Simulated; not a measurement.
# The cost of calculations on C6H13N

C6H13N (SMILES CCCC(C)=NC) has 20 atoms, and is taken here as neutral and with spin multiplicity 1. A run at the r²SCAN-D4/def2-SVP level (163 basis functions) needed 1.9 s, on 4 threads of an Arm Neoverse V1. Every run below took under ten seconds.

Neighbour distances: C–N 1.26 to 1.43 Å, C–C 1.50 to 1.53 Å, C–H 1.09 to 1.10 Å. Single points, run with an electronic-structure code. Hardware for each run: 4 threads of an Arm Neoverse V1.

| Method | Basis | Energy (hartree) | Wall time | Notes |
| --- | --- | --- | --- | --- |
| r²SCAN-D4 | def2-SVP (163 functions) | −290.80415 | 1.9 s | no search from other starts |
| HF | STO-3G (48 functions) | −285.73020 | 0.22 s |  |

No ratio is drawn from the two times, since the runs differ in settings.

The r²SCAN-D4/def2-SVP run was launched with `dft run input.yaml --threads 4 --pin off --max-ram 7830MiB --events-out events.jsonl --progress --plain --runs-dir runs`.

Each time is the wall time of a single run on a host shared with other jobs, which makes it rough. The times of the program are those of a development build of December 2026. Unless noted, its times include a search for a lower state from other starts. Results belong to these settings; their convergence is not shown here.
